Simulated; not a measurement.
# Timings for C17H28O: PBE, RPA@PBE and more

C17H28O has 46 atoms, and is taken here as neutral and with spin multiplicity 3, which need not be its ground state. A run at the RPA@PBE/def2-SVP level (392 basis functions) finished in 8.5 s, on one NVIDIA H100 GPU and 2 threads of an AMD EPYC 7R13 (Zen 3), building on an earlier run.

Neighbour distances: C–O 1.44 Å, C–C 1.49 to 1.55 Å, C–H 1.10 to 1.12 Å. No bond of normal length joins C12H17O and C5H11, which come within 2.54 Å. Single points, run with an electronic-structure code. Settings: unrestricted; no search from other starts. Hardware for each run: one NVIDIA H100 GPU and 2 threads of an AMD EPYC 7R13 (Zen 3).

| Method | Basis | Energy (hartree) | Correlation energy (hartree) | Dipole (D) | Wall time | Notes |
| --- | --- | --- | --- | --- | --- | --- |
| PBE-D4 | def2-SVP (392 functions) | −738.32533 | – | – | 7.0 s | started from an earlier run |
| r²SCAN-D4 | def2-TZVP (726 functions) | −739.63398 | – | 2.08 | 11 s | density fitting; started from an earlier run; also forces |
| HF | STO-3G (118 functions) | −726.11156 | – | – | 1.8 s |  |
| B3LYP-D4 | def2-TZVP (726 functions) | −740.14220 | – | – | 6.5 s | density fitting; started from an earlier run |
| PBE0-D4 | def2-SVP (392 functions) | −738.45033 | – | – | 6.0 s | started from an earlier run |
| ωB97M-V | def2-TZVP (726 functions) | −739.69906 | – | – | 13 s | density fitting; started from an earlier run |
| B2PLYP | def2-TZVP (726 functions) | −739.33884 | – | – | 9.0 s | 18 frozen orbitals; density fitting; started from an earlier run |
| MP2 | def2-SVP (392 functions) | −736.84378 | −2.53090 | – | 4.6 s | 18 frozen orbitals; started from an earlier run |
| RPA@PBE | def2-SVP (392 functions) | −738.31604 | −4.14468 | – | 8.5 s | 18 frozen orbitals; started from an earlier run |

No ratio to PBE-D4/def2-SVP is drawn for the higher levels, because of different settings or a start from an earlier run.

The RPA@PBE/def2-SVP run was launched with `dft run in.yaml --threads 2 --pin off --events-out ev --progress --plain --max-ram 22528MiB --backend cuda --devices 0, --max-vram 18GiB`.

Each time is the wall time of a single run on a host shared with other jobs, which makes it rough. Other jobs may have used the GPU too. The times of the program are those of a development build of December 2026. The results hold for the settings shown, and need not be converged.
